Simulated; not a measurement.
# Timings for Ru14Sn: LDA, r²SCAN and more

The system is a supercell of composition Ru14Sn. A run at the r²SCAN level (15 atoms, 4×4×2 k mesh) took 4.0 s, on one NVIDIA H100 GPU and 2 threads of an AMD EPYC 7R13 (Zen 3). Every run below took under ten seconds.

Cell: 15 atoms, edges of 5.445, 5.445 and 8.574 Å, angles of 90°, 90° and 120°, 14.68 Å³ per atom. Single points with forces, run with an electronic-structure code. Settings: a 4×4×2 k mesh; no spin polarisation. Each run used one NVIDIA H100 GPU and 2 threads of an AMD EPYC 7R13 (Zen 3).
- LDA (plane waves to 420 eV with PAW (an earlier set)): 3.1 s; no gap, largest force 0.238 eV/Å
- PBEsol (plane waves to 420 eV with PAW (an earlier set)): 4.4 s; no gap, largest force 0.148 eV/Å
- r²SCAN (plane waves to 500 eV with PAW (an earlier set)): 4.0 s; no gap, largest force 0.107 eV/Å

No ratio to LDA is drawn for r²SCAN, since the runs differ in settings.

Times are wall-clock times, each measured once on a shared host, where other jobs can slow it. Other jobs may have used the GPU too. The program was a development build of December 2026, and later builds may differ in speed. The results hold for the settings shown, and need not be converged.
